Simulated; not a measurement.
# The cost of calculations on Pb5Se10

Pb5Se10 has 15 atoms, and is taken here as neutral and with spin multiplicity 1. A run at the RPA@PBE/def2-SVP level (450 basis functions) finished in 14 s, on one NVIDIA H100 GPU and 2 threads of an AMD EPYC 7R13 (Zen 3), building on an earlier run. Every run below took under a minute.

Neighbour distances: Pb–Pb 3.53 Å, Pb–Se 2.72 to 3.22 Å, Se–Se 2.40 to 2.72 Å. Single points, computed with an electronic-structure code. Settings: def2-SVP (450 functions); no search from other starts; core potential; started from an earlier run. Hardware for each run: one NVIDIA H100 GPU and 2 threads of an AMD EPYC 7R13 (Zen 3).

| Method | Energy (hartree) | Correlation energy (hartree) | HOMO–LUMO gap (eV) | Dipole (D) | Wall time | Notes |
| --- | --- | --- | --- | --- | --- | --- |
| PBE-D4 | −24974.24032 | – | 1.44 | 2.50 | 6.5 s | density fitting; also forces |
| r²SCAN-D4 | −24978.00549 | – | 1.65 | – | 6.0 s | density fitting |
| PBE0-D4 | −24974.79092 | – | 2.81 | – | 7.5 s | density fitting |
| MP2 | −24957.95796 | −2.89247 | – | – | 10 s | 110 frozen orbitals |
| RPA@PBE | −24958.95017 | −4.14821 | – | – | 14 s | 110 frozen orbitals |

No ratio to PBE-D4 is drawn for the higher levels, since the runs differ in settings.

The RPA@PBE run was launched with `dft run in.yaml --threads 2 --pin off --events-out ev --progress --plain --max-ram 22528MiB --backend cuda --devices 0, --max-vram 18GiB`.

Each time is the wall time of a single run on a shared host, where other jobs can slow it. Other jobs may have used the GPU too. The program was a development build of December 2026, and later builds may differ in speed. Results belong to these settings; their convergence is not shown here.
